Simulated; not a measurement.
# HfIr3B4: results and run times by method

The system is a crystal of composition HfIr3B4. A run at the r²SCAN level (16 atoms, 5×5×9 k mesh) finished in 86 s, on 1 thread of an Arm Neoverse V2.

Cell: 16 atoms, space group P6_3/m, edges of 7.600, 7.600 and 3.503 Å, angles of 90°, 90° and 120°, 10.95 Å³ per atom. Single points with forces, stress, populations and field gradients, run with an electronic-structure code. Settings: a 5×5×9 k mesh; no spin polarisation. Each one ran with 1 thread of an Arm Neoverse V2.
- PBE (plane waves to 420 eV with PAW): 41 s; no gap, pressure 2.7 GPa, largest force 0.190 eV/Å
- r²SCAN (plane waves to 500 eV with PAW): 86 s; no gap, pressure −1.1 GPa, largest force 0.055 eV/Å

No cost ratio is given, since the runs differ in settings.

The r²SCAN run was launched with `dft run input.yaml --threads 1 --pin off --max-ram 2560MiB --backend cpu --events-out ev --progress --plain --runs-dir out`.

Times are wall-clock times, each measured once on a host shared with other jobs, which makes it rough. The times of the program are those of a development build of December 2026. The results hold for the settings shown, and need not be converged.
